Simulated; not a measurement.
# BGeSiH2Br: results and run times by method

BGeSiH2Br (SMILES B[Si]#[Ge][Br]) has 6 atoms, and is taken here as neutral and with spin multiplicity 1. A run at the r²SCAN-D4/def2-SVP level (106 basis functions) needed 1.4 s, on 2 threads of an Intel Xeon Platinum 8375C (Ice Lake).

Neighbour distances: Ge–Br 2.41 Å, Ge–Si 2.33 Å, B–Si 1.88 Å, B–H 1.17 to 1.18 Å. Single points, computed with an electronic-structure code. Each run used 2 threads of an Intel Xeon Platinum 8375C (Ice Lake).

| Method | Basis | Energy (hartree) | HOMO–LUMO gap (eV) | Wall time | Notes |
| --- | --- | --- | --- | --- | --- |
| r²SCAN-D4 | def2-SVP (106 functions) | −4965.91695 | 1.74 | 1.4 s | no search from other starts |
| HF | STO-3G (52 functions) | −4907.45891 | – | 0.48 s |  |

No ratio is drawn from the two times, since the runs differ in settings.

The r²SCAN-D4/def2-SVP run was launched with `dft run input.yaml --threads 2 --pin off --max-ram 4350MiB --events-out events.jsonl --progress --plain --runs-dir runs`.

Each time is the wall time of a single run on a host shared with other jobs, which makes it rough. The program was a development build of December 2026, and later builds may differ in speed. Unless noted, its times include a search for a lower state from other starts. The results hold for the settings shown, and need not be converged.
